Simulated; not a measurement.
# The cost of calculations on ZnSi2HO

ZnSi2HO has 5 atoms, and is taken here with a charge of −1 and with spin multiplicity 1. A run at the r²SCAN-D4/def2-SVPD level (113 basis functions) took 2.6 s, on 2 threads of an Arm Neoverse V1. Every run below took under ten seconds.

Neighbour distances: Zn–Si 2.38 Å, Si–O 1.66 Å. No bond of normal length joins ZnSi2O and H, which come within 2.25 Å. Single points, computed with an electronic-structure code. Hardware for each run: 2 threads of an Arm Neoverse V1.

| Method | Basis | Energy (hartree) | Wall time | Notes |
| --- | --- | --- | --- | --- |
| r²SCAN-D4 | def2-SVPD (113 functions) | −2433.56156 | 2.6 s | no search from other starts |
| HF | STO-3G (42 functions) | −2402.64678 | 2.4 s |  |

No ratio is drawn from the two times, since the runs differ in settings.

The r²SCAN-D4/def2-SVPD run was launched with `dft run input.yaml --threads 2 --pin off --max-ram 4350MiB --events-out events.jsonl --progress --plain --runs-dir runs`.

Each time is the wall time of a single run on a shared host, where other jobs can slow it. The program was a development build of December 2026, and later builds may differ in speed. Unless noted, its times include a search for a lower state from other starts. The results hold for the settings shown, and need not be converged.
